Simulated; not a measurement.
How long does HSE06 take for Mo24NHS47?

The system is a supercell of composition Mo24NHS47 with a charge of −1 per cell. A run at the HSE06 level (73 atoms, 1×1×1 shifted k mesh) finished in 66 s, on one NVIDIA H100 GPU and 4 threads of an AMD EPYC 7R13 (Zen 3), building on an earlier run. Every run below took under five minutes.

Cell: 73 atoms, edges of 10.816, 10.816 and 12.083 Å, angles of 90°, 90° and 120°, 16.77 Å³ per atom. Single points with forces, computed with an electronic-structure code. Settings: spin-polarised; total moment held. Each run used one NVIDIA H100 GPU and 4 threads of an AMD EPYC 7R13 (Zen 3).

Method  Basis                         k mesh         Gap (eV)  Largest force (eV/Å)  Net moment (μB)  Wall time  Notes
PBE     PAW (an earlier set), 420 eV  2×2×2 shifted  none      0.099                 1.00             23 s       started from an earlier run; also populations, field gradients and analysis of states
r²SCAN  PAW (an earlier set), 500 eV  1×1×1 shifted  0.06      0.282                 1.00             13 s
HSE06   PAW (an earlier set), 420 eV  1×1×1 shifted  0.27      0.584                 1.00             66 s       started from an earlier run; also populations, field gradients and analysis of states

No ratio to PBE is drawn for r²SCAN or HSE06, since the runs differ in settings. At one k point in this cell, the results of HSE06 may be off.

Times are wall-clock times, each measured once on a host shared with other jobs, which makes it rough. Other jobs may have used the GPU too. The program was a development build of December 2026, and later builds may differ in speed. With spin, its times can include a search for a lower state. Gaps lie between the cell's highest filled and lowest empty level on the k mesh. Results belong to these settings; their convergence is not shown here.
